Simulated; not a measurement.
# C3H4O2S at 11 levels of theory: results, times and hardware

C3H4O2S (SMILES C#CS(C)(=O)=O) has 10 atoms, and is taken here as neutral and with spin multiplicity 1. A run at the CCSD(T)/def2-TZVPP level (253 basis functions) took 2.7 min, on 4 threads of an Arm Neoverse V2. Every run below took under five minutes.

Neighbour distances: S–O 1.43 Å, C–S 1.72 to 1.76 Å, C–C 1.20 Å, C–H 1.07 to 1.09 Å. Single points, computed with an electronic-structure code. Hardware for each run: 4 threads of an Arm Neoverse V2.

| Method | Basis | Energy (hartree) | Correlation energy (hartree) | HOMO–LUMO gap (eV) | Dipole (D) | Wall time | Notes |
| --- | --- | --- | --- | --- | --- | --- | --- |
| BLYP-D4 | def2-TZVPP (253 functions) | −665.33585 | – | 5.41 | – | 2.0 s |  |
| revPBE-D4 | def2-TZVPP (253 functions) | −665.26472 | – | 5.43 | – | 1.8 s |  |
| B97M-V | def2-TZVPP (253 functions) | −665.24399 | – | 6.05 | – | 7.5 s |  |
| r²SCAN-D4 | def2-TZVPP (253 functions) | −665.22423 | – | 5.92 | 4.28 | 3.9 s | also forces |
| HSE06-D4 | def2-TZVPP (253 functions) | −664.93039 | – | 7.00 | – | 2.8 s |  |
| PBE0-D4 | def2-TZVPP (253 functions) | −664.95118 | – | 7.79 | – | 2.6 s |  |
| r²SCAN0-D4 | def2-TZVPP (253 functions) | −665.17474 | – | 8.13 | – | 4.0 s |  |
| B2PLYP | def2-TZVPP (253 functions) | −665.06180 | – | – | – | 4.8 s | 10 frozen orbitals |
| MP2 | def2-QZVPP (475 functions) | −664.44082 | −1.22132 | – | – | 19 s | 10 frozen orbitals |
| RPA@PBE | def2-TZVPP (253 functions) | −664.87809 | −1.76500 | – | – | 4.2 s | 10 frozen orbitals |
| CCSD(T) | def2-TZVPP (253 functions) | −664.39777 | −1.20404 | – | – | 2.7 min | 10 frozen orbitals |

At the same numerical settings on the same kind of machine, B2PLYP/def2-TZVPP took about 2.4 times as long as BLYP-D4/def2-TZVPP, RPA@PBE/def2-TZVPP about 2.1 times and CCSD(T)/def2-TZVPP about 81 times. No ratio to BLYP-D4/def2-TZVPP is drawn for r²SCAN-D4/def2-TZVPP or MP2/def2-QZVPP, since the runs differ in settings.

The CCSD(T)/def2-TZVPP run was launched with `dft run in.yaml --threads 4 --pin off --events-out ev --progress --plain --max-ram 10444MiB`.

Times are wall-clock times, each measured once on a host shared with other jobs, which makes it rough. The times of the program are those of a development build of December 2026. Unless noted, its times include a search for a lower state from other starts. The results hold for the settings shown, and need not be converged.
